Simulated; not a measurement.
# The cost of calculations on SnSiPH3

SnSiPH3 (SMILES [SiH]1=[P][SnH2]1) has 6 atoms, and is taken here as neutral and with spin multiplicity 1. A run at the r²SCAN-D4/def2-SVP level (77 basis functions) finished in 2.7 s, on 1 thread of an Intel Xeon Platinum 8259CL (Cascade Lake).

Neighbour distances include: Sn–P 2.90 Å, Sn–Si 2.88 Å, Si–P 2.04 Å, Sn–H 1.90 Å. Single points, run with an electronic-structure code. Each one ran with 1 thread of an Intel Xeon Platinum 8259CL (Cascade Lake).

| Method | Basis | Energy (hartree) | HOMO–LUMO gap (eV) | Wall time | Notes |
| --- | --- | --- | --- | --- | --- |
| r²SCAN-D4 | def2-SVP (77 functions) | −846.69306 | 3.01 | 2.7 s | no search from other starts; core potential |
| HF | STO-3G (48 functions) | −6587.34369 | – | 1.4 s |  |

No cost ratio is given, since the runs differ in settings.

The r²SCAN-D4/def2-SVP run was launched with `dft run input.yaml --threads 1 --pin off --max-ram 2610MiB --events-out events.jsonl --progress --plain --runs-dir runs`.

Times are wall-clock times, each measured once on a host shared with other jobs, which makes it rough. The times of the program are those of a development build of December 2026. Unless noted, its times include a search for a lower state from other starts. The results hold for the settings shown, and need not be converged.
